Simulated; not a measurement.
# How long does CCSD(T) take for C2HLiP?

C2HLiP (SMILES [Li][C]1=[P+]=C1) has 5 atoms, and is taken here with a charge of +1 and with spin multiplicity 1. A run at the CCSD(T)/def2-TZVPP level (137 basis functions) needed 18 s, on 1 thread of an Intel Xeon Platinum 8259CL (Cascade Lake). Every run below took under a minute.

Neighbour distances: C–P 1.70 to 1.80 Å, C–C 1.37 Å, Li–C 2.02 Å, C–H 1.09 Å. Single points, computed with an electronic-structure code. Each one ran with 1 thread of an Intel Xeon Platinum 8259CL (Cascade Lake).
- PBE0 (def2-TZVPD, 143 functions; also forces): 5.7 s; energy −425.17417 hartree, HOMO–LUMO gap 4.74 eV
- CCSD(T) (def2-TZVPP, 137 functions; 7 frozen orbitals): 18 s; energy −424.77600 hartree, correlation energy −0.50384 hartree

No ratio is drawn from the two times, since the runs differ in settings.

Another geometry was used too. Neighbour distances: C–P 1.72 to 1.79 Å, C–C 1.36 Å, Li–C 2.00 Å, C–H 1.07 Å. Single point, run with an electronic-structure code. Settings: def2-SVP (60 functions); no search from other starts. r²SCAN-D4 took 2.1 s on 1 thread of an AMD EPYC 7R43 (Zen 3). Result: energy −425.12986 hartree, HOMO–LUMO gap 2.83 eV.

The CCSD(T)/def2-TZVPP run was launched with `dft run input.yaml --threads 1 --pin off --max-ram 2610MiB --events-out events.jsonl --progress --plain --runs-dir runs`.

Times are wall-clock times, each measured once on a shared host, where other jobs can slow it. The program was a development build of December 2026, and later builds may differ in speed. Unless noted, its times include a search for a lower state from other starts. Results belong to these settings; their convergence is not shown here.
